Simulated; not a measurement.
# C2H7AlClN at 11 levels of theory: results, times and hardware

C2H7AlClN (SMILES C[NH][Al]([CH3])[Cl]) has 12 atoms, and is taken here as neutral and with spin multiplicity 1. A run at the CCSD(T)/def2-TZVPP level (275 basis functions) needed 3.9 min, on 4 threads of an Arm Neoverse V1.

Neighbour distances include: Al–Cl 2.11 Å, Al–N 1.76 Å, Al–C 1.94 Å, C–N 1.45 Å. Single points, run with an electronic-structure code. Hardware for each run: 4 threads of an Arm Neoverse V1.

| Method | Basis | Energy (hartree) | Correlation energy (hartree) | HOMO–LUMO gap (eV) | Dipole (D) | Wall time | Notes |
| --- | --- | --- | --- | --- | --- | --- | --- |
| LDA | def2-TZVPP (275 functions) | −834.23938 | – | 4.80 | – | 1.6 s |  |
| BLYP-D4 | def2-TZVPP (275 functions) | −837.94838 | – | 4.78 | – | 2.6 s |  |
| B97M-V | def2-TZVPP (275 functions) | −837.81528 | – | 5.32 | – | 12 s |  |
| r²SCAN-D4 | def2-TZVPP (275 functions) | −837.86318 | – | 5.52 | 2.25 | 6.5 s | also forces |
| HSE06-D4 | def2-TZVPP (275 functions) | −837.55327 | – | 6.19 | – | 4.2 s |  |
| PBE0-D4 | def2-TZVPP (275 functions) | −837.57552 | – | 6.96 | – | 3.9 s |  |
| r²SCANh-D4 | def2-TZVPP (275 functions) | −837.85475 | – | 6.27 | – | 7.0 s |  |
| PBE-QIDH | def2-TZVPP (275 functions) | −837.38153 | – | – | – | 7.5 s | 13 frozen orbitals |
| MP2 | def2-QZVPP (521 functions) | −836.79362 | −0.89443 | – | – | 29 s | 13 frozen orbitals |
| RPA@PBE | def2-TZVPP (275 functions) | −837.20848 | −1.38827 | – | – | 7.5 s | 13 frozen orbitals |
| CCSD(T) | def2-TZVPP (275 functions) | −836.79153 | −0.91890 | – | – | 3.9 min | 13 frozen orbitals |

With matching settings and hardware, PBE-QIDH/def2-TZVPP took about 4.6 times as long as LDA/def2-TZVPP, RPA@PBE/def2-TZVPP about 4.6 times and CCSD(T)/def2-TZVPP about 140 times. No ratio to LDA/def2-TZVPP is drawn for r²SCAN-D4/def2-TZVPP or MP2/def2-QZVPP, since the runs differ in settings.

The CCSD(T)/def2-TZVPP run was launched with `dft run in.yaml --threads 4 --pin off --events-out ev --progress --plain --max-ram 10444MiB`.

Times are wall-clock times, each measured once on a host shared with other jobs, which makes it rough. The times of the program are those of a development build of December 2026. Unless noted, its times include a search for a lower state from other starts. The results hold for the settings shown, and need not be converged.
